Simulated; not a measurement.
# The cost of calculations on CrO3

CrO3 has 4 atoms, and is taken here with a charge of +1 and with spin multiplicity 2. A run at the B3LYP-D4/def2-TZVP level (138 basis functions) needed 18 s, on 2 threads of an Arm Neoverse V1, building on an earlier run. Every run below took under a minute.

Neighbour distances: Cr–O 1.84 to 2.35 Å, O–O 1.37 Å. Single points, run with an electronic-structure code. Settings: def2-TZVP (138 functions); unrestricted; no search from other starts; started from an earlier run. Hardware for each run: 2 threads of an Arm Neoverse V1.
- PBE-D4 (also forces): 21 s; energy −1269.32341 hartree
- r²SCAN-D4: 22 s; energy −1269.62873 hartree
- B3LYP-D4: 18 s; energy −1269.75724 hartree
- LC-ωPBE: 15 s; energy −1269.40310 hartree
- PBE0-D4: 15 s; energy −1269.28859 hartree

No ratio to PBE-D4 is drawn for the higher levels, since the runs differ in settings. ⟨S²⟩ of the unrestricted determinant reaches 2.57, against 0.75 for a pure spin state.

The B3LYP-D4 run was launched with `dft run in.yaml --threads 2 --pin off --events-out ev --progress --plain --max-ram 4352MiB`.

Each time is the wall time of a single run on a host shared with other jobs, which makes it rough. The program was a development build of December 2026, and later builds may differ in speed. Results belong to these settings; their convergence is not shown here.
